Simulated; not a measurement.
# Si2H2O at 6 levels of theory: results, times and hardware

Si2H2O has 5 atoms, and is taken here as neutral and with spin multiplicity 1. A run at the CCSD(T)/def2-TZVPP level (143 basis functions) finished in 4.7 s, on 2 threads of an Arm Neoverse V2. Every run below took under ten seconds.

Neighbour distances: Si–O 1.54 to 1.80 Å, Si–H 1.52 Å. Single points, run with an electronic-structure code. Settings: def2-TZVPP (143 functions). Hardware for each run: 2 threads of an Arm Neoverse V2.

| Method | Energy (hartree) | Correlation energy (hartree) | HOMO–LUMO gap (eV) | Wall time | Notes |
| --- | --- | --- | --- | --- | --- |
| PBE-D4 | −655.05205 | – | – | 3.8 s |  |
| r²SCAN-D4 | −655.32625 | – | – | 8.5 s |  |
| B3LYP-D4 | −655.47245 | – | – | 1.4 s |  |
| PBE0-D4 | −655.09041 | – | 2.01 | 1.5 s |  |
| ωB97M-V | −655.35751 | – | – | 5.5 s |  |
| CCSD(T) | −654.39210 | −0.49999 | – | 4.7 s | 11 frozen orbitals |

On like hardware and at like settings, r²SCAN-D4 took about 2.3 times as long as PBE-D4, ωB97M-V about 1.5 times and CCSD(T) about 1.3 times.

The CCSD(T) run was launched with `dft run in.yaml --threads 2 --pin off --events-out ev --progress --plain --max-ram 4352MiB`.

Each time is the wall time of a single run on a shared host, where other jobs can slow it. The times of the program are those of a development build of December 2026. Unless noted, its times include a search for a lower state from other starts. Results belong to these settings; their convergence is not shown here.
